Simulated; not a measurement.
GaCl2: results and run times by method

GaCl2 has 3 atoms, and is taken here as neutral and with spin multiplicity 6, which need not be its ground state. A run at the CCSDT(Q)/cc-pVDZ level (63 basis functions) needed 4.9 min, on 1 thread of an Intel Xeon at 2.5 GHz. Every run below took under ten minutes.

Neighbour distances: Ga–Cl 2.40 Å. Single points, computed with an electronic-structure code. Settings: cc-pVDZ (63 functions). Each run used 1 thread of an Intel Xeon at 2.5 GHz.

Method    Energy (hartree)  Correlation energy (hartree)  Wall time  Notes
BLYP      −2844.96113       –                             51 s       unrestricted
PBE       −2844.23215       –                             60 s       unrestricted
HF        −2841.99462       –                             33 s       unrestricted
B3LYP     −2844.97916       –                             55 s       unrestricted
PBE0      −2844.35545       –                             45 s       unrestricted; also forces
ωB97M-V   −2844.75258       –                             1.7 min    unrestricted; also forces
PBE-QIDH  −2843.75977       –                             44 s       24 frozen orbitals; unrestricted
MP2       −2842.24053       −0.24591                      76 s       24 frozen orbitals; unrestricted
RPA@PBE   −2842.42029       −0.47147                      74 s       24 frozen orbitals; unrestricted
BCCD      −2842.27792       −0.29312                      81 s       24 frozen orbitals; restricted open-shell; also forces
CCSDT(Q)  −2842.28438       −0.28975                      4.9 min    24 frozen orbitals; unrestricted

No ratio to PBE is drawn for the higher levels, because of different settings or searches for a lower state. A busy host probably lengthened several of these runs.

The CCSDT(Q) run was launched with:
    dft run in.yaml --threads 1 --pin off --events-out ev --progress --plain --max-ram 2393MiB

Each time is the wall time of a single run on a host shared with other jobs, which makes it rough. The times of the program are those of a development build of December 2026. Unless noted, its times include a search for a lower state from other starts. The results hold for the settings shown, and need not be converged.
